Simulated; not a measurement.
# C4H4BrNS: results and run times by method

C4H4BrNS (SMILES Cc1ncsc1Br) has 11 atoms, and is taken here as neutral and with spin multiplicity 1. A run at the CCSD(T)/def2-SVP level (140 basis functions) took 58 s, on 2 threads of an Arm Neoverse V2.

Neighbour distances include: C–Br 1.88 Å, C–S 1.74 Å, C–N 1.30 to 1.38 Å, C–C 1.38 to 1.50 Å. Single points, computed with an electronic-structure code. Each run used 2 threads of an Arm Neoverse V2.

| Method | Basis | Energy (hartree) | Correlation energy (hartree) | Wall time | Notes |
| --- | --- | --- | --- | --- | --- |
| MP2 | def2-TZVPP (301 functions) | −3179.55656 | −1.29662 | 19 s | 19 frozen orbitals |
| CCSD(T) | def2-SVP (140 functions) | −3178.70453 | −1.13570 | 58 s | 19 frozen orbitals |

No ratio is drawn from the two times, since the runs differ in settings.

Another geometry was used too. Neighbour distances include: C–Br 1.88 Å, C–S 1.73 Å, C–N 1.28 to 1.35 Å, C–C 1.37 to 1.49 Å. Single point, run with an electronic-structure code. Settings: def2-SVP (140 functions); no search from other starts. r²SCAN-D4 took 4.5 s on 2 threads of an Arm Neoverse V2. Result: energy −3181.18096 hartree, HOMO–LUMO gap 4.30 eV.

The CCSD(T)/def2-SVP run was launched with `dft run input.yaml --threads 2 --pin off --max-ram 5220MiB --events-out events.jsonl --progress --plain --runs-dir runs`.

Times are wall-clock times, each measured once on a shared host, where other jobs can slow it. The times of the program are those of a development build of December 2026. Unless noted, its times include a search for a lower state from other starts. The results hold for the settings shown, and need not be converged.
